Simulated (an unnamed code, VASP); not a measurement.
# How long does r²SCAN take for MoIr?

The system is a crystal of composition MoIr. A run at the r²SCAN level (2 atoms, 12×12×12 k mesh) needed 93 s in VASP, with 1 MPI rank on an Intel Xeon Platinum 8488C (Sapphire Rapids).

Starting cell: 2 atoms, space group Fm-3m, edges of 3.661 Å, angles of 60°, 17.35 Å³ per atom. Relaxation of cell and atoms, computed with the unnamed code. Further output: populations and fields on a grid. Settings: plane waves to 420 eV with PAW; an 18×18×18 k mesh; spin-polarised; PBE. Result: relaxed volume 17.33 Å³/atom, no gap.

Another cell: 2 atoms, space group Fm-3m, edges of 3.305 Å, angles of 60°, 12.76 Å³ per atom. Single point with fields on a grid, run with VASP 6.6.1. Settings: plane waves to 520 eV with PAW (Ir, Mo_sv); a 12×12×12 k mesh; no spin polarisation. r²SCAN took 93 s with 1 MPI rank on an Intel Xeon Platinum 8488C (Sapphire Rapids). Result: no gap, pressure 136.8 GPa.

The time of r²SCAN includes a first step with PBE, which took 19 s.

Each step of the r²SCAN run was launched with `mpirun -np 1 vasp_std > vasp.out`.

Times are wall-clock times, each measured once on a host shared with other jobs, which makes it rough. The unnamed code was a development build of December 2026. Some runs may not have reached the lowest state. The results hold for the settings shown, and need not be converged.
